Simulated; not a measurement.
# C2H6OSi: results and run times by method

C2H6OSi has 10 atoms, and is taken here with a charge of +1 and with spin multiplicity 2. A run at the CCSD(T)/def2-TZVPP level (219 basis functions) needed 3.1 min, on 4 threads of an Arm Neoverse V2. Every run below took under five minutes.

Neighbour distances include: Si–O 1.65 Å, Si–C 1.91 Å, C–C 1.52 Å, O–H 0.96 Å. Single points, run with an electronic-structure code. Settings: unrestricted. Each one ran with 4 threads of an Arm Neoverse V2.

| Method | Basis | Energy (hartree) | Correlation energy (hartree) | Wall time | Notes |
| --- | --- | --- | --- | --- | --- |
| PBE-D4 | def2-TZVPP (219 functions) | −443.98002 | – | 2.7 s |  |
| r²SCAN-D4 | def2-TZVPP (219 functions) | −444.20085 | – | 5.5 s |  |
| B3LYP-D4 | def2-TZVPP (219 functions) | −444.34758 | – | 3.4 s |  |
| PBE0-D4 | def2-TZVPP (219 functions) | −444.01503 | – | 3.5 s |  |
| ωB97M-V | def2-TZVPP (219 functions) | −444.22158 | – | 9.5 s |  |
| B2PLYP | def2-TZVPP (219 functions) | −444.06678 | – | 6.0 s | 8 frozen orbitals |
| MP2 | def2-QZVPP (421 functions) | −443.55639 | −0.71305 | 17 s | 8 frozen orbitals |
| CCSD(T) | def2-TZVPP (219 functions) | −443.55660 | −0.72941 | 3.1 min | 8 frozen orbitals |

No ratio to PBE-D4/def2-TZVPP is drawn for the higher levels, because of different settings or searches for a lower state.

The CCSD(T)/def2-TZVPP run was launched with `dft run in.yaml --threads 4 --pin off --events-out ev --progress --plain --max-ram 10444MiB`.

Each time is the wall time of a single run on a shared host, where other jobs can slow it. The times of the program are those of a development build of December 2026. Unless noted, its times include a search for a lower state from other starts. Results belong to these settings; their convergence is not shown here.
